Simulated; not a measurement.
# Timings for CdF2: PBE and r²SCAN

The system is a periodic cell of composition CdF2. A run at the r²SCAN level (96 atoms, 1×1×1 shifted k mesh) finished in 7.4 s, on one NVIDIA H100 GPU and 4 threads of an AMD EPYC 7R13 (Zen 3).

Cell: 96 atoms, space group P1, edges of 10.767 Å, angles of 90°, 13.00 Å³ per atom. Single points with forces, populations and analysis of states, computed with an electronic-structure code. Settings: a 1×1×1 shifted k mesh; no spin polarisation; symmetry off. Each one ran with one NVIDIA H100 GPU and 4 threads of an AMD EPYC 7R13 (Zen 3).
- PBE (plane waves to 420 eV with PAW): 6.9 s; gap 3.32 eV, largest force 1.964 eV/Å
- r²SCAN (plane waves to 500 eV with PAW): 7.4 s; gap 3.96 eV, largest force 1.987 eV/Å

No cost ratio is given, since the runs differ in settings. The forces show that the atoms are well away from equilibrium.

The r²SCAN run was launched with `dft run in.yaml --threads 4 --pin off --max-ram 42750MiB --runs-dir r --events-out ev --progress --plain --backend cuda --devices 0, --max-vram 37GiB`.

Each time is the wall time of a single run on a host shared with other jobs, which makes it rough. Other jobs may have used the GPU too. The times of the program are those of a development build of December 2026. Gaps are read on the k mesh, which can miss the band edges. The results hold for the settings shown, and need not be converged.
